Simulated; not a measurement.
# NbSn2 at 2 levels of theory: results, times and hardware

The system is a crystal of composition NbSn2. A relaxation of cell and atoms at the r²SCAN level (3 atoms, 6×6×6 k mesh) needed 15 s, on 1 thread of an Arm Neoverse V2. Every run below took under a minute.

Starting cell: 3 atoms, space group Fm-3m, edges of 4.530 Å, angles of 60°, 21.91 Å³ per atom. Relaxations of cell and atoms, run with an electronic-structure code. Settings: a 6×6×6 k mesh; no spin polarisation.

| Method | Basis | Relaxed volume (Å³/atom) | Gap (eV) | Wall time | Hardware |
| --- | --- | --- | --- | --- | --- |
| PBE | PAW, 420 eV | 25.55 | none | 8.0 s | 1 thread, Arm Neoverse V1 |
| r²SCAN | PAW, 500 eV | 25.27 | none | 15 s | 1 thread, Arm Neoverse V2 |

No cost ratio is given, since the runs differ in hardware and settings.

The r²SCAN run was launched with `dft run input.yaml --threads 1 --pin off --max-ram 3072MiB --backend cpu --events-out ev --progress --plain --runs-dir out`.

Each time is the wall time of a single run on a host shared with other jobs, which makes it rough. The times of the program are those of a development build of December 2026. Results belong to these settings; their convergence is not shown here.
